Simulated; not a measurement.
# Timings for C12H8O2S: PBE and PBE0

C12H8O2S has 23 atoms, and is taken here with a charge of −1 and with spin multiplicity 2. A run at the PBE0-D4/def2-SVP level (254 basis functions) finished in 26 s, on 4 threads of an Arm Neoverse V2. Every run below took under a minute.

Neighbour distances: S–O 1.48 Å, C–S 1.81 Å, C–C 1.39 to 1.48 Å, C–H 1.10 Å. Single points, run with an electronic-structure code. Settings: def2-SVP (254 functions); unrestricted; no search from other starts. Hardware for each run: 4 threads of an Arm Neoverse V2.
- PBE-D4 (started from an earlier run): 13 s; energy −1009.26152 hartree
- PBE0-D4: 26 s; energy −1009.31284 hartree

No ratio is drawn from the two times, since the runs differ in settings. The highest filled level lies above zero in at least one run, where the extra charge is then held only by the finite basis.

The PBE0-D4 run was launched with `dft run in.yaml --threads 4 --pin off --events-out ev --progress --plain --max-ram 6963MiB`.

Times are wall-clock times, each measured once on a shared host, where other jobs can slow it. The times of the program are those of a development build of December 2026. The results hold for the settings shown, and need not be converged.
